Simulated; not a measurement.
# MgHf31O64 at 2 levels of theory: results, times and hardware

The system is a supercell of composition MgHf31O64 with a charge of +1 per cell. A run at the HSE06 level (96 atoms, 1×1×1 shifted k mesh) needed 2.2 min, on one NVIDIA GB200 GPU and 8 threads of an Arm Neoverse V2. Every run below took under five minutes.

Cell: 96 atoms, edges of 10.192, 10.353 and 10.541 Å, angles of 90°, 99.6° and 90°, 11.42 Å³ per atom. Single point with forces, populations and analysis of states, computed with an electronic-structure code. Settings: plane waves to 420 eV with PAW; a 1×1×1 shifted k mesh; spin-polarised; symmetry off. HSE06 took 2.2 min on one NVIDIA GB200 GPU and 8 threads of an Arm Neoverse V2. Result: gap 0.54 eV, largest force 1.732 eV/Å, net moment 1.00 μB.

At one k point in this cell, the results of HSE06 may be off. The forces show that the atoms are well away from equilibrium.

Starting cell: 96 atoms, edges of 10.192, 10.353 and 10.541 Å, angles of 90°, 99.6° and 90°, 11.42 Å³ per atom. Its atoms' positions may differ from those above. Relaxation of the atoms, run with an electronic-structure code. Further output: populations. Settings: plane waves to 420 eV with PAW; a 1×1×1 shifted k mesh; spin-polarised; symmetry off. PBEsol took 16 s on one NVIDIA GB200 GPU and 8 threads of an Arm Neoverse V2. Result: gap 0.10 eV, net moment 1.00 μB.

The HSE06 run was launched with `dft run in.yaml --threads 8 --pin off --max-ram 118750MiB --runs-dir r --events-out ev --progress --plain --backend cuda --devices 0, --max-vram 170GiB`.

Each time is the wall time of a single run on a host shared with other jobs, which makes it rough. Other jobs may have used the GPU too. The program was a development build of December 2026, and later builds may differ in speed. With spin, its times can include a search for a lower state. Gaps lie between the cell's highest filled and lowest empty level on the k mesh. Some runs may not have reached the lowest state. Results belong to these settings; their convergence is not shown here.
